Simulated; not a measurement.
# How long does PBE0 take for C3H10N2?

C3H10N2 has 15 atoms, and is taken here with a charge of −1 and with spin multiplicity 2. A run at the PBE0/def2-SVPD level (180 basis functions) took 7.8 s, on 2 threads of an Arm Neoverse V1.

Neighbour distances: C–N 1.45 Å, C–C 1.52 to 1.54 Å, N–H 1.02 Å, C–H 1.10 to 1.11 Å. Single point, computed with an electronic-structure code. Settings: def2-SVPD (180 functions); unrestricted; no search from other starts. PBE0 took 7.8 s on 2 threads of an Arm Neoverse V1. Result: energy −229.35300 hartree.

Another geometry was used too. Neighbour distances: C–N 1.45 to 1.46 Å, C–C 1.52 to 1.53 Å, N–H 1.01 Å, C–H 1.09 to 1.10 Å. Single point with forces, computed with an electronic-structure code. Settings: def2-SVP (120 functions); unrestricted. LC-ωPBE took 3.6 s on 4 threads of an Intel Xeon 6975P-C (Granite Rapids). Result: energy −229.40652 hartree.

The PBE0/def2-SVPD run was launched with `dft run input.yaml --threads 2 --pin off --max-ram 4350MiB --events-out events.jsonl --progress --plain --runs-dir runs`.

Each time is the wall time of a single run on a host shared with other jobs, which makes it rough. The times of the program are those of a development build of December 2026. Unless noted, its times include a search for a lower state from other starts. Results belong to these settings; their convergence is not shown here.
